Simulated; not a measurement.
# Sn5: results and run times by method

Sn5 has 5 atoms, and is taken here as neutral and with spin multiplicity 3, which need not be its ground state. A run at the CCSD(T)/def2-SVP level (130 basis functions) took 3.1 min, on 4 threads of an Arm Neoverse V2, building on an earlier run.

Neighbour distances: Sn–Sn 2.83 to 3.45 Å. Single points, run with an electronic-structure code. Settings: unrestricted; no search from other starts. Each run used 4 threads of an Arm Neoverse V2.

| Method | Basis | Energy (hartree) | Correlation energy (hartree) | Wall time | Notes |
| --- | --- | --- | --- | --- | --- |
| PBE-D4 | def2-TZVP (250 functions) | −1071.69926 | – | 7.0 s | core potential; started from an earlier run |
| revPBE-D4 | def2-TZVP (250 functions) | −1071.93907 | – | 7.5 s | core potential; started from an earlier run |
| r²SCAN-D4 | def2-TZVP (250 functions) | −1072.08304 | – | 20 s | core potential; started from an earlier run |
| HF | STO-3G (135 functions) | −29816.51613 | – | 20 s |  |
| PBE0-D4 | def2-TZVP (250 functions) | −1071.72031 | – | 27 s | core potential; started from an earlier run |
| B2PLYP | def2-TZVP (250 functions) | −1070.64051 | – | 33 s | 20 frozen orbitals; core potential; started from an earlier run |
| MP2 | def2-TZVP (250 functions) | −1068.47035 | −1.59461 | 28 s | 20 frozen orbitals; core potential; started from an earlier run |
| CCSD(T) | def2-SVP (130 functions) | −1067.40107 | −0.55385 | 3.1 min | 20 frozen orbitals; core potential; started from an earlier run |

No ratio to PBE-D4/def2-TZVP is drawn for the higher levels, because of different settings or a start from an earlier run. ⟨S²⟩ of the unrestricted determinant reaches 2.43, against 2.00 for a pure spin state.

The CCSD(T)/def2-SVP run was launched with `dft run in.yaml --threads 4 --pin off --events-out ev --progress --plain --max-ram 4787MiB`.

Each time is the wall time of a single run on a host shared with other jobs, which makes it rough. The program was a development build of December 2026, and later builds may differ in speed. Results belong to these settings; their convergence is not shown here.
